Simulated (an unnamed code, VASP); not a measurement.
# What PBE cost for C52Sb

The system is a supercell of composition C52Sb with a charge of −2 per cell.

Cell: 53 atoms, edges of 7.577 Å, angles of 60°, 5.80 Å³ per atom. Single points with forces, run with the unnamed code. Settings: a 2×2×2 shifted k mesh; spin-polarised; total moment held. Each run used 8 threads of an Intel Xeon Platinum 8259CL (Cascade Lake).

| Method | Basis | Gap (eV) | Largest force (eV/Å) | Net moment (μB) | Wall time | Notes |
| --- | --- | --- | --- | --- | --- | --- |
| PBE | PAW (an earlier set), 420 eV | 0.01 | 0.018 | 1.00 | 8.5 s | started from an earlier run; also populations, field gradients and analysis of states |
| r²SCAN | PAW (an earlier set), 500 eV | none | 0.344 | 1.00 | 21 s |  |

No ratio is drawn from the two times, since the runs differ in settings.

The cell is the same as above. Single point with forces, stress, populations and field gradients, computed with VASP 6.6.1. Settings: plane waves to 520 eV with PAW (C, Sb); a 1×1×1 shifted k mesh; spin-polarised; symmetry off; total moment held; HSE06 (PRECFOCK = Fast). Result: largest force 0.804 eV/Å, net moment 1.00 μB.

The forces show that the atoms are well away from equilibrium.

Each step of the HSE06 run was launched with `mpirun -np 1 vasp_std > vasp.out`.

Times are wall-clock times, each measured once on a host shared with other jobs, which makes it rough. The unnamed code was a development build of December 2026, and later builds may differ in speed. With spin, its times can include a search for a lower state. Gaps lie between the cell's highest filled and lowest empty level on the k mesh. The 1×1×1 and 2×2×2 meshes are coarse, and a denser one would cost more. Results belong to these settings; their convergence is not shown here.
